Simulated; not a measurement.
# Timings for C2H6O: PBE, CCSD(T) and more

C2H6O has 9 atoms, and is taken here as neutral and with spin multiplicity 1. A run at the CCSD(T)/def2-TZVPP level (177 basis functions) needed 29 s, on 2 threads of an Arm Neoverse V1. Every run below took under a minute.

Neighbour distances: C–O 1.30 Å, O–H 0.97 Å, C–H 1.09 to 1.12 Å. No bond of normal length joins CH4 and CH2O, which come within 2.03 Å. Single points, computed with an electronic-structure code. Settings: def2-TZVPP (177 functions). Hardware for each run: 2 threads of an Arm Neoverse V1.
- PBE-D4: 1.4 s; energy −154.80490 hartree
- r²SCAN-D4: 2.6 s; energy −154.90591 hartree
- B3LYP-D4: 1.8 s; energy −155.01647 hartree
- PBE0-D4: 1.8 s; energy −154.81590 hartree, HOMO–LUMO gap 4.96 eV
- ωB97M-V: 5.5 s; energy −154.92528 hartree
- CCSD(T) (3 frozen orbitals): 29 s; energy −154.69725 hartree, correlation energy −0.64290 hartree

At the same numerical settings on the same kind of machine, r²SCAN-D4 took about 1.9 times as long as PBE-D4, ωB97M-V about 4.1 times and CCSD(T) about 21 times.

The CCSD(T) run was launched with `dft run in.yaml --threads 2 --pin off --events-out ev --progress --plain --max-ram 4352MiB`.

Times are wall-clock times, each measured once on a host shared with other jobs, which makes it rough. The times of the program are those of a development build of December 2026. Unless noted, its times include a search for a lower state from other starts. Results belong to these settings; their convergence is not shown here.
